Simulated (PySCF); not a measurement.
# What ωB97X and PBE0 cost for C7H4FO

C7H4FO (SMILES C#Cc1cc(F)cc[o+]1) has 13 atoms, and is taken here with a charge of +1 and with spin multiplicity 1. An NMR calculation at the PBE0/pcSseg-1 level (173 basis functions) finished in 34 s in PySCF, on 1 thread of an AMD EPYC.

Neighbour distances: C–F 1.29 Å, C–O 1.32 to 1.34 Å, C–C 1.21 to 1.41 Å, C–H 1.08 to 1.09 Å. Single point, computed with PySCF 2.14.0 (with in-house routines). Settings: ma-def2-SVP (182 functions); density fitting. ωB97X-D3(BJ) took 11 s on 1 thread of an Arm Neoverse V2. Result: energy −443.66312 hartree, HOMO–LUMO gap 9.03 eV.

Another geometry was used too. Neighbour distances: C–F 1.31 Å, C–O 1.29 to 1.33 Å, C–C 1.19 to 1.42 Å, C–H 1.08 to 1.14 Å. The geometry need not be a minimum. NMR calculation, computed with PySCF 2.14.0 (with in-house routines). Settings: pcSseg-1 (173 functions); density fitting. PBE0 took 34 s on 1 thread of an AMD EPYC. Result: mean C shielding 42.6 ppm, mean H shielding 23.15 ppm, HOMO–LUMO gap 4.96 eV.

Each time is the wall time of a single run on a shared host, where other jobs can slow it. The results hold for the settings shown, and need not be converged.
